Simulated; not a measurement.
CH6BFSSi at 11 levels of theory: results, times and hardware

CH6BFSSi (SMILES C[SiH2]B(F)S) has 11 atoms, and is taken here as neutral and with spin multiplicity 1. A run at the CCSD(T)/def2-TZVPP level (261 basis functions) took 2.8 min, on 4 threads of an Arm Neoverse V1. Every run below took under five minutes.

Neighbour distances include: B–S 1.80 Å, Si–C 1.88 Å, B–Si 2.03 Å, B–F 1.33 Å. Single points, computed with an electronic-structure code. Hardware for each run: 4 threads of an Arm Neoverse V1.

Method      Basis                       Energy (hartree)  Correlation energy (hartree)  HOMO–LUMO gap (eV)  Dipole (D)  Wall time  Notes
LDA         def2-TZVPP (261 functions)  −850.41978        –                             4.50                –           1.4 s
revPBE-D4   def2-TZVPP (261 functions)  −854.10689        –                             4.66                –           2.3 s
B97M-V      def2-TZVPP (261 functions)  −854.07437        –                             5.15                –           9.5 s
r²SCAN-D4   def2-TZVPP (261 functions)  −854.13582        –                             5.11                2.14        5.5 s      also forces
HSE06-D4    def2-TZVPP (261 functions)  −853.81154        –                             6.00                –           3.6 s
PBE0-D4     def2-TZVPP (261 functions)  −853.83466        –                             6.78                –           3.3 s
r²SCANh-D4  def2-TZVPP (261 functions)  −854.12534        –                             5.90                –           6.0 s
B2PLYP      def2-TZVPP (261 functions)  −853.90281        –                             –                   –           6.5 s      13 frozen orbitals
MP2         def2-QZVPP (491 functions)  −853.04735        −0.89187                      –                   –           31 s       13 frozen orbitals
RPA@PBE     def2-TZVPP (261 functions)  −853.46110        −1.39747                      –                   –           5.5 s      13 frozen orbitals
CCSD(T)     def2-TZVPP (261 functions)  −853.04288        −0.91483                      –                   –           2.8 min    13 frozen orbitals

With matching settings and hardware, B2PLYP/def2-TZVPP took about 4.7 times as long as LDA/def2-TZVPP, RPA@PBE/def2-TZVPP about 3.9 times and CCSD(T)/def2-TZVPP about 120 times. No ratio to LDA/def2-TZVPP is drawn for r²SCAN-D4/def2-TZVPP or MP2/def2-QZVPP, since the runs differ in settings.

The CCSD(T)/def2-TZVPP run was launched with:
    dft run in.yaml --threads 4 --pin off --events-out ev --progress --plain --max-ram 10444MiB

Each time is the wall time of a single run on a host shared with other jobs, which makes it rough. The program was a development build of December 2026, and later builds may differ in speed. Unless noted, its times include a search for a lower state from other starts. Results belong to these settings; their convergence is not shown here.
